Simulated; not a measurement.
# Timings for C9H22Sn: BLYP, CCSD(T) and more

C9H22Sn (SMILES C[CH](C)[SnH]([CH](C)C)[CH](C)C) has 32 atoms, and is taken here as neutral and with spin multiplicity 1. A run at the CCSD(T)/def2-TZVPP level (637 basis functions) needed 1.8 min, on one NVIDIA H100 GPU and 11 threads of an AMD EPYC 7R13 (Zen 3).

Neighbour distances: Sn–C 2.17 Å, C–C 1.52 Å, Sn–H 1.73 Å, C–H 1.09 to 1.10 Å. Single points, run with an electronic-structure code. Settings: core potential. Each run used one NVIDIA H100 GPU and 11 threads of an AMD EPYC 7R13 (Zen 3).

| Method | Basis | Energy (hartree) | Correlation energy (hartree) | HOMO–LUMO gap (eV) | Dipole (D) | Wall time | Notes |
| --- | --- | --- | --- | --- | --- | --- | --- |
| BLYP-D4 | def2-TZVPP (637 functions) | −570.39029 | – | 5.53 | – | 2.3 s |  |
| revPBE-D4 | def2-TZVPP (637 functions) | −570.63184 | – | 5.69 | – | 2.4 s |  |
| B97M-V | def2-TZVPP (637 functions) | −570.63992 | – | 5.92 | – | 3.6 s |  |
| r²SCAN-D4 | def2-TZVPP (637 functions) | −570.48230 | – | 6.20 | 0.75 | 3.3 s | also forces |
| HSE06-D4 | def2-TZVPP (637 functions) | −570.17990 | – | 6.77 | – | 3.2 s |  |
| PBE0-D4 | def2-TZVPP (637 functions) | −570.20677 | – | 7.53 | – | 2.8 s |  |
| r²SCAN0-D4 | def2-TZVPP (637 functions) | −570.43194 | – | 7.93 | – | 2.7 s |  |
| B2PLYP | def2-TZVPP (637 functions) | −570.05761 | – | – | – | 3.9 s | 13 frozen orbitals |
| MP2 | def2-QZVPP (1255 functions) | −569.35160 | −2.26108 | – | – | 8.0 s | 13 frozen orbitals |
| RPA@PBE | def2-TZVPP (637 functions) | −570.17035 | −3.20312 | – | – | 4.9 s | 13 frozen orbitals |
| CCSD(T) | def2-TZVPP (637 functions) | −569.19854 | −2.12638 | – | – | 1.8 min | 13 frozen orbitals |

No ratio to BLYP-D4/def2-TZVPP is drawn for the higher levels, because of different settings or a GPU on a shared host.

The CCSD(T)/def2-TZVPP run was launched with `dft run in.yaml --threads 11 --pin off --events-out ev --progress --plain --max-ram 166912MiB --backend cuda --devices 0, --max-vram 75GiB`.

Times are wall-clock times, each measured once on a shared host, where other jobs can slow it. The program was a development build of December 2026, and later builds may differ in speed. Unless noted, its times include a search for a lower state from other starts. The results hold for the settings shown, and need not be converged.
